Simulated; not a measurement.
# Timings for BSi3H8Br: MP2 and CCSD(T)

BSi3H8Br has 13 atoms, and is taken here as neutral and with spin multiplicity 1. A run at the CCSD(T)/def2-SVP level (140 basis functions) finished in 24 s, on 2 threads of an Intel Xeon Platinum 8259CL (Cascade Lake). Every run below took under a minute.

Neighbour distances include: Si–Br 2.32 Å, B–Br 2.25 Å, Si–Si 2.35 Å, B–Si 2.02 Å. Single points, run with an electronic-structure code. Hardware for each run: 2 threads of an Intel Xeon Platinum 8259CL (Cascade Lake).

| Method | Basis | Energy (hartree) | Correlation energy (hartree) | Wall time | Notes |
| --- | --- | --- | --- | --- | --- |
| MP2 | def2-TZVPP (317 functions) | −3469.36596 | −0.76975 | 17 s | 25 frozen orbitals |
| CCSD(T) | def2-SVP (140 functions) | −3468.66759 | −0.72206 | 24 s | 25 frozen orbitals |

No cost ratio is given, since the runs differ in settings.

The CCSD(T)/def2-SVP run was launched with `dft run input.yaml --threads 2 --pin off --max-ram 5220MiB --events-out events.jsonl --progress --plain --runs-dir runs`.

Times are wall-clock times, each measured once on a shared host, where other jobs can slow it. The program was a development build of December 2026, and later builds may differ in speed. Unless noted, its times include a search for a lower state from other starts. The results hold for the settings shown, and need not be converged.
